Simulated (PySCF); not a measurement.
# Timings for C2H7FO3Si2: B97-D and WP04

C2H7FO3Si2 (SMILES COC(=O)[SiH2]O[SiH2]F) has 15 atoms, and is taken here as neutral and with spin multiplicity 1. An NMR calculation at the WP04/pcSseg-1 level (185 basis functions) took 25 s in PySCF, on 1 thread of an AMD EPYC 7B13 (Zen 3). Every run below took under a minute.

Neighbour distances include: Si–F 1.60 Å, Si–O 1.62 Å, Si–C 1.92 Å, C–O 1.21 to 1.42 Å. NMR calculations, computed with PySCF 2.14.0 (with in-house routines). Settings: pcSseg-1 (185 functions); density fitting. Hardware for each run: 1 thread of an AMD EPYC 7B13 (Zen 3).

| Method | Mean C shielding (ppm) | Mean H shielding (ppm) | HOMO–LUMO gap (eV) | Wall time | Notes |
| --- | --- | --- | --- | --- | --- |
| B97-D | 68.7 | 27.11 | 4.81 | 20 s | continuum solvent, benzene |
| WP04 | 53.7 | 27.68 | 6.21 | 25 s | continuum solvent, dichloromethane |

No cost ratio is given, since the runs differ in settings.

Each time is the wall time of a single run on a shared host, where other jobs can slow it. The results hold for the settings shown, and need not be converged.
